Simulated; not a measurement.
# Timings for AlSiNH5Cl: LDA, CCSD(T) and more

AlSiNH5Cl (SMILES [AlH2][NH][SiH2]Cl) has 9 atoms, and is taken here as neutral and with spin multiplicity 1. A run at the CCSD(T)/def2-TZVPP level (227 basis functions) took 82 s, on 2 threads of an Arm Neoverse V2. Every run below took under five minutes.

Neighbour distances include: Si–Cl 2.07 Å, Si–N 1.71 Å, Al–N 1.79 Å, Si–H 1.48 Å. Single points, run with an electronic-structure code. Hardware for each run: 2 threads of an Arm Neoverse V2.

| Method | Basis | Energy (hartree) | Correlation energy (hartree) | HOMO–LUMO gap (eV) | Dipole (D) | Wall time | Notes |
| --- | --- | --- | --- | --- | --- | --- | --- |
| LDA | def2-TZVPP (227 functions) | −1045.85067 | – | 4.99 | – | 1.5 s |  |
| revPBE-D4 | def2-TZVPP (227 functions) | −1049.83707 | – | 5.09 | – | 2.5 s |  |
| B97M-V | def2-TZVPP (227 functions) | −1049.78701 | – | 5.54 | – | 12 s |  |
| r²SCAN-D4 | def2-TZVPP (227 functions) | −1049.92602 | – | 5.70 | 1.82 | 6.5 s | also forces |
| BHLYP-D4 | def2-TZVPP (227 functions) | −1050.02463 | – | 9.08 | – | 4.1 s |  |
| HSE06-D4 | def2-TZVPP (227 functions) | −1049.56471 | – | 6.36 | – | 4.2 s |  |
| PBE0-D4 | def2-TZVPP (227 functions) | −1049.58874 | – | 7.13 | – | 4.1 s |  |
| PBE-QIDH | def2-TZVPP (227 functions) | −1049.32335 | – | – | – | 6.5 s | 16 frozen orbitals |
| MP2 | def2-QZVPP (417 functions) | −1048.57005 | −0.65456 | – | – | 21 s | 16 frozen orbitals |
| RPA@PBE | def2-TZVPP (227 functions) | −1048.88147 | −1.05243 | – | – | 5.5 s | 16 frozen orbitals |
| CCSD(T) | def2-TZVPP (227 functions) | −1048.56211 | −0.67905 | – | – | 82 s | 16 frozen orbitals |

On like hardware and at like settings, PBE-QIDH/def2-TZVPP took about 4.3 times as long as LDA/def2-TZVPP, RPA@PBE/def2-TZVPP about 3.7 times and CCSD(T)/def2-TZVPP about 54 times. No ratio to LDA/def2-TZVPP is drawn for r²SCAN-D4/def2-TZVPP or MP2/def2-QZVPP, since the runs differ in settings.

The CCSD(T)/def2-TZVPP run was launched with `dft run in.yaml --threads 2 --pin off --events-out ev --progress --plain --max-ram 4352MiB`.

Times are wall-clock times, each measured once on a host shared with other jobs, which makes it rough. The times of the program are those of a development build of December 2026. Unless noted, its times include a search for a lower state from other starts. The results hold for the settings shown, and need not be converged.
